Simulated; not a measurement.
What PBE and PBE0 cost for C3H9CuOS

C3H9CuOS has 15 atoms, and is taken here as neutral and with spin multiplicity 3, which need not be its ground state. A run at the PBE0-D4/def2-TZVP level (260 basis functions) finished in 44 s, on 4 threads of an Arm Neoverse V1. Every run below took under a minute.

Neighbour distances include: Cu–S 2.13 Å, Cu–O 1.77 Å, C–S 1.82 Å, C–O 1.38 Å. Single points, run with an electronic-structure code. Settings: def2-TZVP (260 functions); unrestricted; no search from other starts. Each one ran with 4 threads of an Arm Neoverse V1.

Method     Energy (hartree)  Wall time  Notes
PBE-D4     −2232.99522       9.5 s      started from an earlier run
r²SCAN-D4  −2233.49410       46 s       started from an earlier run
PBE0-D4    −2233.02595       44 s

No ratio to PBE-D4 is drawn for r²SCAN-D4 or PBE0-D4, because of different settings or a start from an earlier run.

The PBE0-D4 run was launched with:
    dft run in.yaml --threads 4 --pin off --events-out ev --progress --plain --max-ram 8704MiB

Each time is the wall time of a single run on a host shared with other jobs, which makes it rough. The times of the program are those of a development build of December 2026. Results belong to these settings; their convergence is not shown here.
